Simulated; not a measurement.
# What PBE and r²SCAN cost for V2O5

The system is a crystal of composition V2O5. A run at the r²SCAN level (14 atoms, 5×5×5 k mesh) finished in 46 s, on 1 thread of an AMD EPYC 9R45 (Zen 5). Every run below took under a minute.

Starting cell: 14 atoms, space group Fdd2, edges of 9.917, 5.570 and 10.708 Å, angles of 66.6°, 31° and 82.4°, 17.97 Å³ per atom. Relaxation of the atoms, run with an electronic-structure code. Further output: populations and field gradients. Settings: plane waves to 420 eV with PAW; a 5×5×5 k mesh; no spin polarisation. PBE took 37 s on 1 thread of an AMD EPYC 9R45 (Zen 5). Result: gap 2.66 eV.

Cell: 14 atoms, space group Fdd2, edges of 9.917, 5.570 and 10.708 Å, angles of 66.6°, 31° and 82.4°, 17.97 Å³ per atom. Single point with forces, stress, populations, fields on a grid and field gradients, run with an electronic-structure code. Settings: plane waves to 500 eV with PAW; a 5×5×5 k mesh; no spin polarisation. r²SCAN took 46 s on 1 thread of an AMD EPYC 9R45 (Zen 5). Result: gap 2.96 eV, pressure −2.3 GPa, largest force 0.674 eV/Å.

The forces show that the atoms are well away from equilibrium.

The r²SCAN run was launched with `dft run input.yaml --threads 1 --pin off --max-ram 3072MiB --backend cpu --events-out ev --progress --plain --runs-dir out`.

Each time is the wall time of a single run on a shared host, where other jobs can slow it. The program was a development build of December 2026, and later builds may differ in speed. Gaps are read on the k mesh, which can miss the band edges. The results hold for the settings shown, and need not be converged.
